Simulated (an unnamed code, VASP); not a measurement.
# CdTeO3: results and run times by method

The system is a crystal of composition CdTeO3. A relaxation of cell and atoms at the r²SCAN+rVV10 level (10 atoms, 6×6×4 k mesh) finished in 56 s in the unnamed code, on 4 threads of an Arm Neoverse V1.

Starting cell: 10 atoms, space group P6_3/mmc, edges of 5.512, 5.512 and 5.813 Å, angles of 90°, 90° and 120°, 15.30 Å³ per atom. Relaxation of cell and atoms, run with the unnamed code. Further output: fields on a grid. Settings: plane waves to 500 eV with PAW; a 6×6×4 k mesh; no spin polarisation. r²SCAN+rVV10 took 56 s on 4 threads of an Arm Neoverse V1. Result: relaxed volume 15.13 Å³/atom, no gap.

The cell is the same as at the start above. Single point with forces, stress and fields on a grid, run with VASP 6.6.1. Settings: plane waves to 600 eV with PAW (Cd, O, Te); a 6×6×6 k mesh; no spin polarisation; PBEsol. Result: no gap, pressure −0.2 GPa, largest force 0.007 eV/Å.

The r²SCAN+rVV10 run was launched with `dft run input.yaml --threads 4 --pin off --max-ram 4608MiB --backend cpu --events-out ev --progress --plain --runs-dir out`.

Times are wall-clock times, each measured once on a shared host, where other jobs can slow it. The times of the unnamed code are those of a development build of December 2026. The results hold for the settings shown, and need not be converged.
